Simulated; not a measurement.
Al2H3O at 6 levels of theory: results, times and hardware

Al2H3O has 6 atoms, and is taken here as neutral and with spin multiplicity 2. A run at the CCSD(T)/def2-TZVPP level (157 basis functions) took 35 s, on 2 threads of an Intel Xeon Platinum 8259CL (Cascade Lake). Every run below took under a minute.

Neighbour distances: Al–Al 2.56 Å, Al–O 1.69 Å, Al–H 1.59 Å, O–H 0.96 Å. Single points, run with an electronic-structure code. Settings: def2-TZVPP (157 functions); unrestricted. Each run used 2 threads of an Intel Xeon Platinum 8259CL (Cascade Lake).

Method     Energy (hartree)  Correlation energy (hartree)  Wall time  Notes
PBE-D4     −561.58151        –                             2.4 s
r²SCAN-D4  −561.84186        –                             5.5 s
B3LYP-D4   −561.98902        –                             3.0 s
PBE0-D4    −561.62469        –                             3.4 s
ωB97M-V    −561.86425        –                             11 s
CCSD(T)    −560.92592        −0.42080                      35 s       11 frozen orbitals

No ratio to PBE-D4 is drawn for the higher levels, because of different settings or searches for a lower state.

The CCSD(T) run was launched with:
    dft run in.yaml --threads 2 --pin off --events-out ev --progress --plain --max-ram 4352MiB

Times are wall-clock times, each measured once on a shared host, where other jobs can slow it. The times of the program are those of a development build of December 2026. Unless noted, its times include a search for a lower state from other starts. The results hold for the settings shown, and need not be converged.
